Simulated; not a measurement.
# Timings for C2H9Si: r²SCAN and PBE0

C2H9Si has 12 atoms, and is taken here as neutral and with spin multiplicity 2. A geometry optimisation at the PBE0-D4/def2-SVP level (91 basis functions) took 12 s, on 4 threads of an Arm Neoverse V1.

Neighbour distances at the start: Si–C 1.88 Å, Si–H 1.50 Å, C–H 1.10 to 1.11 Å. No bond of normal length joins CH5Si and CH4, which come within 2.66 Å. Geometry optimisation, computed with an electronic-structure code. Settings: def2-SVP (91 functions); unrestricted. PBE0-D4 took 12 s on 4 threads of an Arm Neoverse V1. Result: energy −370.69053 hartree, dipole 0.84 D.

Neighbour distances at the start: Si–C 1.88 Å, Si–H 1.50 Å, C–H 1.09 to 1.10 Å. No bond of normal length joins CH4 and CH5Si, which come within 2.73 Å. Geometry optimisation, computed with an electronic-structure code. Settings: def2-SVP (91 functions); unrestricted. r²SCAN-D4 took 19 s on 4 threads of an Arm Neoverse N1. Result: energy −370.83179 hartree, dipole 0.89 D.

The PBE0-D4 run was launched with `dft run input.yaml --threads 4 --pin off --max-ram 5120MiB --backend cpu --events-out ev --progress --plain --runs-dir out`.

Times are wall-clock times, each measured once on a host shared with other jobs, which makes it rough. The program was a development build of December 2026, and later builds may differ in speed. Unless noted, its times include a search for a lower state from other starts. Results belong to these settings; their convergence is not shown here.
